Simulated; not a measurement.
Timings for CrPd3: PBE and r²SCAN

The system is a crystal of composition CrPd3. A relaxation of cell and atoms at the r²SCAN level (4 atoms, 12×12×12 k mesh) finished in 7.3 min, on 1 thread of an Arm Neoverse V2. Every run below took under ten minutes.

Starting cell: 4 atoms, space group Pm-3m, edges of 3.917 Å, angles of 90°, 15.03 Å³ per atom. Relaxations of cell and atoms, computed with an electronic-structure code. Further output: populations. Settings: a 12×12×12 k mesh; spin-polarised. Each one ran with 1 thread of an Arm Neoverse V2.

Method  Basis        Relaxed volume (Å³/atom)  Gap (eV)  Net moment (μB)  Wall time
PBE     PAW, 420 eV  14.86                     none      2.74             1.9 min
r²SCAN  PAW, 500 eV  14.73                     none      3.18             7.3 min

No ratio is drawn from the two times, since the runs differ in settings.

The r²SCAN run was launched with:
    dft run input.yaml --threads 1 --pin off --max-ram 2560MiB --backend cpu --events-out ev --progress --plain --runs-dir out

Each time is the wall time of a single run on a shared host, where other jobs can slow it. The program was a development build of December 2026, and later builds may differ in speed. With spin, its times can include a search for a lower state. Some runs may not have reached the lowest state. The results hold for the settings shown, and need not be converged.
